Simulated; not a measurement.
# Timings for Si3H2: PBE0 and CCSD(T)

Si3H2 (SMILES [Si]1#[Si][SiH2]1) has 5 atoms, and is taken here as neutral and with spin multiplicity 1. A run at the CCSD(T)/def2-TZVPP level (154 basis functions) needed 11 s, on 1 thread of an Intel Xeon 6975P-C (Granite Rapids).

Neighbour distances: Si–Si 2.23 to 2.44 Å, Si–H 1.49 to 1.51 Å. Single points, run with an electronic-structure code. Each run used 1 thread of an Intel Xeon 6975P-C (Granite Rapids).

| Method | Basis | Energy (hartree) | Correlation energy (hartree) | HOMO–LUMO gap (eV) | Dipole (D) | Wall time | Notes |
| --- | --- | --- | --- | --- | --- | --- | --- |
| PBE0 | def2-TZVPD (147 functions) | −869.23617 | – | 3.51 | 0.55 | 3.9 s | also forces |
| CCSD(T) | def2-TZVPP (154 functions) | −868.25518 | −0.39567 | – | – | 11 s | 15 frozen orbitals |

No ratio is drawn from the two times, since the runs differ in settings.

The CCSD(T)/def2-TZVPP run was launched with `dft run input.yaml --threads 1 --pin off --max-ram 2610MiB --events-out events.jsonl --progress --plain --runs-dir runs`.

Times are wall-clock times, each measured once on a shared host, where other jobs can slow it. The program was a development build of December 2026, and later builds may differ in speed. Unless noted, its times include a search for a lower state from other starts. The results hold for the settings shown, and need not be converged.
